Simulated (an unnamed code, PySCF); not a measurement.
# The cost of calculations on C2H6LiN

C2H6LiN (SMILES [Li][N](C)C) has 10 atoms, and is taken here as neutral and with spin multiplicity 1. A run at the CCSD(T)/def2-SVPD level (120 basis functions) took 64 s in the unnamed code, on 1 thread of an Arm Neoverse V1.

Neighbour distances: C–N 1.43 Å, Li–N 1.74 Å, C–H 1.10 to 1.11 Å. Single points, run with the unnamed code. Each run used 1 thread of an Arm Neoverse V1.

| Method | Basis | Energy (hartree) | Correlation energy (hartree) | HOMO–LUMO gap (eV) | Wall time | Notes |
| --- | --- | --- | --- | --- | --- | --- |
| PBE | def2-SVPD (120 functions) | −141.77777 | – | 1.40 | 12 s |  |
| revPBE | def2-SVPD (120 functions) | −141.93957 | – | 1.27 | 12 s |  |
| r²SCAN | def2-SVPD (120 functions) | −141.88886 | – | 2.18 | 19 s |  |
| HF | def2-SVPD (120 functions) | −141.00293 | – | 6.98 | 5.7 s |  |
| B3LYP | 6-31G* (72 functions) | −142.08288 | – | 2.50 | 6.6 s |  |
| MP2 | def2-SVPD (120 functions) | −141.50928 | −0.50636 | – | 6.6 s | 3 frozen orbitals |
| CCSD(T) | def2-SVPD (120 functions) | −141.56445 | −0.56152 | – | 64 s | 3 frozen orbitals |

With matching settings and hardware, MP2/def2-SVPD took about 1.2 times as long as HF/def2-SVPD. No ratio to HF/def2-SVPD is drawn for B3LYP/6-31G* or CCSD(T)/def2-SVPD, since the runs differ in settings. MP2/def2-SVPD gives 90 % of the correlation energy of CCSD(T)/def2-SVPD.

The geometry is the same as above. Single points, run with PySCF 2.14.0. Each one ran with 1 thread of an Intel Xeon at 2.5 GHz (Skylake/Cascade Lake).

| Method | Basis | Energy (hartree) | Correlation energy (hartree) | HOMO–LUMO gap (eV) | Dipole (D) | Notes |
| --- | --- | --- | --- | --- | --- | --- |
| LDA | MINAO (23 functions) | −140.44772 | – | 1.10 | 6.45 | density fitting with def2-universal-jkfit |
| HF | def2-SVP (81 functions) | −140.99594 | – | 7.13 | 5.66 | also forces |
| PBE0 | def2-SVP (81 functions) | −141.78949 | – | 2.94 | 5.34 | also forces |
| MP2 | def2-SVP (81 functions) | −141.47279 | −0.47685 | – | – | 3 frozen orbitals; also forces |

The CCSD(T)/def2-SVPD run was launched with `dft run job.yaml --threads 1 --pin off --max-ram 2610MiB --events-out events.jsonl --progress --plain --runs-dir runs`.

Times are wall-clock times, each measured once on a host shared with other jobs, which makes it rough. The unnamed code was a development build of December 2026, and later builds may differ in speed. Unless noted, its times include a search for a lower state from other starts. The results hold for the settings shown, and need not be converged.
